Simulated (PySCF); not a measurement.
# How long does PBE0 take for C6H4BrF?

C6H4BrF (SMILES C#CC#CC(Br)CF) has 12 atoms, and is taken here as neutral and with spin multiplicity 1. An NMR calculation at the PBE0/pcSseg-1 level (180 basis functions) needed 31 s in PySCF, on 1 thread of an Arm Neoverse V1. Every run below took under a minute.

Neighbour distances: C–Br 2.01 Å, C–F 1.37 Å, C–C 1.20 to 1.52 Å, C–H 1.05 to 1.10 Å. NMR calculations, computed with PySCF 2.14.0 (with in-house routines). Settings: density fitting.
- HSE06 (STO-3G, 57 functions; continuum solvent, acetone; also field gradients): 9.6 s on 1 thread of an Intel Xeon Platinum 8488C (Sapphire Rapids); mean C shielding 176.5 ppm, mean H shielding 30.15 ppm, HOMO–LUMO gap 5.97 eV
- PBE0 (pcSseg-1, 180 functions; also field gradients and fields on a grid): 31 s on 1 thread of an Arm Neoverse V1; mean C shielding 110.4 ppm, mean H shielding 27.56 ppm, HOMO–LUMO gap 5.82 eV
- WP04 (pcSseg-1, 180 functions): 24 s on 1 thread of an Intel Xeon Platinum 8488C (Sapphire Rapids); mean C shielding 102.1 ppm, mean H shielding 27.96 ppm, HOMO–LUMO gap 4.83 eV

No ratio to HSE06/STO-3G is drawn for PBE0/pcSseg-1 or WP04/pcSseg-1, since the runs differ in hardware or settings.

Each time is the wall time of a single run on a host shared with other jobs, which makes it rough. The results hold for the settings shown, and need not be converged.
